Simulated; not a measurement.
How long does CCSD(T) take for C2H4FNOSi?

C2H4FNOSi (SMILES N#COC(F)[SiH3]) has 10 atoms, and is taken here as neutral and with spin multiplicity 1. A run at the CCSD(T)/def2-TZVPP level (253 basis functions) took 4.0 min, on 4 threads of an Arm Neoverse V1.

Neighbour distances include: Si–C 1.92 Å, C–F 1.36 Å, C–O 1.29 to 1.43 Å, C–N 1.15 Å. Single points, computed with an electronic-structure code. Each one ran with 4 threads of an Arm Neoverse V1.

Method     Basis                       Energy (hartree)  Correlation energy (hartree)  HOMO–LUMO gap (eV)  Dipole (D)  Wall time  Notes
PBE-D4     def2-TZVPP (253 functions)  −597.52644        –                             6.46                4.56        2.7 s      also forces
r²SCAN-D4  def2-TZVPP (253 functions)  −597.82354        –                             7.15                4.71        4.8 s      also forces
PBE0-D4    def2-TZVPP (253 functions)  −597.55241        –                             8.75                –           3.4 s
ωB97M-V    def2-TZVPP (253 functions)  −597.89138        –                             12.72               4.73        13 s       also forces
ωB97X-V    def2-TZVPP (253 functions)  −597.85850        –                             13.17               –           8.5 s
B2PLYP     def2-TZVPP (253 functions)  −597.67704        –                             –                   –           7.5 s      10 frozen orbitals
MP2        def2-QZVPP (475 functions)  −597.04017        −1.18616                      –                   –           34 s       10 frozen orbitals
CCSD(T)    def2-TZVPP (253 functions)  −597.00764        −1.17567                      –                   –           4.0 min    10 frozen orbitals

At the same numerical settings on the same kind of machine, r²SCAN-D4/def2-TZVPP took about 1.8 times as long as PBE-D4/def2-TZVPP, and ωB97M-V/def2-TZVPP about 4.9 times. No ratio to PBE-D4/def2-TZVPP is drawn for the other higher levels, since the runs differ in settings.

The CCSD(T)/def2-TZVPP run was launched with:
    dft run in.yaml --threads 4 --pin off --events-out ev --progress --plain --max-ram 10444MiB

Each time is the wall time of a single run on a shared host, where other jobs can slow it. The times of the program are those of a development build of December 2026. Unless noted, its times include a search for a lower state from other starts. Results belong to these settings; their convergence is not shown here.
